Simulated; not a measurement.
# Cd12H32S12 at 5 levels of theory: results, times and hardware

Cd12H32S12 has 56 atoms, and is taken here as neutral and with spin multiplicity 1. A run at the MP2/def2-TZVP level (1116 basis functions) needed 31 s, on one NVIDIA H100 GPU and 11 threads of an AMD EPYC 7R13 (Zen 3), building on an earlier run. Every run below took under a minute.

Neighbour distances include: Cd–Cd 3.32 to 3.52 Å, Cd–S 2.49 to 2.97 Å, Cd–H 1.69 to 1.97 Å, S–H 1.36 to 1.43 Å. No bond of normal length joins Cd12H26S12, H2, H2 and H2, which come within 2.53 Å. Single points, computed with an electronic-structure code. Settings: def2-TZVP (1116 functions); no search from other starts; core potential. Each run used one NVIDIA H100 GPU and 11 threads of an AMD EPYC 7R13 (Zen 3).
- PBE-D4 (density fitting; started from an earlier run; also forces): 17 s; energy −6809.23067 hartree, HOMO–LUMO gap 3.40 eV, dipole 2.69 D
- r²SCAN-D4 (density fitting; started from an earlier run): 16 s; energy −6811.64143 hartree, HOMO–LUMO gap 3.88 eV
- PBE0-D4 (density fitting; also forces): 20 s; energy −6809.53582 hartree, HOMO–LUMO gap 5.25 eV, dipole 2.81 D
- ωB97X-V (density fitting; started from an earlier run): 22 s; energy −6810.19266 hartree, HOMO–LUMO gap 9.32 eV
- MP2 (60 frozen orbitals; started from an earlier run): 31 s; energy −6800.24682 hartree, correlation energy −8.52638 hartree

No ratio to PBE-D4 is drawn for the higher levels, since the runs differ in settings.

The MP2 run was launched with `dft run in.yaml --threads 11 --pin off --events-out ev --progress --plain --max-ram 174080MiB --backend cuda --devices 0, --max-vram 75GiB`.

Times are wall-clock times, each measured once on a shared host, where other jobs can slow it. The times of the program are those of a development build of December 2026. Results belong to these settings; their convergence is not shown here.
